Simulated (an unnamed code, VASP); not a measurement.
# What HSE06 cost for Zn4Se3S

The system is a crystal of composition Zn4Se3S. A run at the HSE06 level (8 atoms, 6×6×4 k mesh) took 7.9 min in the unnamed code, on 8 threads of an Arm Neoverse V2.

Cell: 8 atoms, space group Cm, edges of 3.934, 6.814 and 6.815 Å, angles of 99.6°, 90° and 106.8°, 21.53 Å³ per atom. Single points with forces and stress, computed with the unnamed code. Settings: no spin polarisation.

| Method | Basis | k mesh | Gap (eV) | Pressure (GPa) | Largest force (eV/Å) | Wall time | Hardware | Notes |
| --- | --- | --- | --- | --- | --- | --- | --- | --- |
| PBEsol | PAW (an earlier set), 420 eV | 6×6×4 | 1.35 | 0.0 | 0.001 | 19 s | 4 threads, Intel Xeon at 2.6 GHz (Ice Lake) |  |
| r²SCAN | PAW (an earlier set), 500 eV | 8×8×4 | 2.04 | 1.2 | 0.018 | 15 s | 4 threads, AMD EPYC 9R45 (Zen 5) |  |
| HSE06 | PAW (an earlier set), 420 eV | 6×6×4 | 2.61 | 2.5 | 0.029 | 7.9 min | 8 threads, Arm Neoverse V2 | also bands on a path |

No ratio to PBEsol is drawn for r²SCAN or HSE06, since the runs differ in hardware and settings. The gap is 1.26 eV wider with HSE06 than with PBEsol.

Starting cell: 8 atoms, space group Cm, edges of 3.962, 6.863 and 6.863 Å, angles of 99.6°, 90° and 106.8°, 21.99 Å³ per atom. Relaxations of cell and atoms, computed with VASP 6.6.1. Settings: a 6×6×4 k mesh; no spin polarisation.

| Method | Basis | Relaxed volume (Å³/atom) | Gap (eV) |
| --- | --- | --- | --- |
| PBE | PAW (S, Se, Zn), 500 eV | 22.75 | 1.25 |
| r²SCAN | PAW (S, Se, Zn), 550 eV | 21.95 | 1.97 |

The HSE06 run was launched with `dft run input.yaml --threads 8 --pin off --max-ram 22528MiB --backend cpu --events-out ev --progress --plain --runs-dir out`.

Each time is the wall time of a single run on a shared host, where other jobs can slow it. The times of the unnamed code are those of a development build of December 2026. Gaps are read on the k mesh, which can miss the band edges. Results belong to these settings; their convergence is not shown here.
